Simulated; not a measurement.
# The cost of calculations on AgIn16O24

The system is a supercell of composition AgIn16O24. A run at the HSE06 level (41 atoms, 1×1×1 shifted k mesh) needed 37 s, on one NVIDIA H100 GPU and 2 threads of an AMD EPYC 7R13 (Zen 3), building on an earlier run. Every run below took under a minute.

Cell: 41 atoms, edges of 8.910 Å, angles of 109.5°, 13.28 Å³ per atom. Single points with forces, run with an electronic-structure code. Settings: a 1×1×1 shifted k mesh; spin-polarised; total moment held. Each one ran with one NVIDIA H100 GPU and 2 threads of an AMD EPYC 7R13 (Zen 3).

| Method | Basis | Gap (eV) | Largest force (eV/Å) | Net moment (μB) | Wall time | Notes |
| --- | --- | --- | --- | --- | --- | --- |
| LDA | PAW (an earlier set), 420 eV | 0.09 | 0.187 | 1.00 | 2.2 s |  |
| PBE | PAW (an earlier set), 550 eV | 0.13 | 0.010 | 1.00 | 2.4 s |  |
| r²SCAN | PAW (an earlier set), 500 eV | 0.22 | 0.101 | 1.00 | 2.8 s |  |
| HSE06 | PAW (an earlier set), 420 eV | 0.67 | 0.174 | 1.00 | 37 s | started from an earlier run; also populations, field gradients and analysis of states |

No ratio to PBE is drawn for r²SCAN or HSE06, since the runs differ in settings. The gap is 0.58 eV wider with HSE06 than with LDA. At one k point in this cell, the results of HSE06 may be off.

Times are wall-clock times, each measured once on a shared host, where other jobs can slow it. Other jobs may have used the GPU too. The times of the program are those of a development build of December 2026. With spin, its times can include a search for a lower state. Gaps lie between the cell's highest filled and lowest empty level on the k mesh. The 1×1×1 mesh is coarse, and a denser one would cost more. Results belong to these settings; their convergence is not shown here.
